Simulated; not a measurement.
Timings for C2H9Si2: r²SCAN and PBE0

C2H9Si2 has 13 atoms, and is taken here with a charge of +1 and with spin multiplicity 3, which need not be its ground state. A run at the PBE0/def2-TZVPD level (241 basis functions) took 40 s, on 2 threads of an AMD EPYC 7R43 (Zen 3).

Neighbour distances: Si–Si 2.51 Å, Si–C 1.84 to 1.87 Å, Si–H 1.48 to 1.73 Å, C–H 1.10 Å. Single point, run with an electronic-structure code. Settings: def2-TZVPD (241 functions); unrestricted. PBE0 took 40 s on 2 threads of an AMD EPYC 7R43 (Zen 3). Result: energy −659.82454 hartree.

Neighbour distances: Si–Si 2.51 Å, Si–C 1.84 to 1.87 Å, Si–H 1.48 to 1.73 Å, C–H 1.10 Å. Single point, computed with an electronic-structure code. Settings: def2-SVP (109 functions); unrestricted; no search from other starts. r²SCAN-D4 took 4.5 s on 2 threads of an AMD EPYC 7R43 (Zen 3). Result: energy −659.77850 hartree.

The PBE0/def2-TZVPD run was launched with:
    dft run input.yaml --threads 2 --pin off --max-ram 4350MiB --events-out events.jsonl --progress --plain --runs-dir runs

Times are wall-clock times, each measured once on a host shared with other jobs, which makes it rough. The program was a development build of December 2026, and later builds may differ in speed. Unless noted, its times include a search for a lower state from other starts. The results hold for the settings shown, and need not be converged.
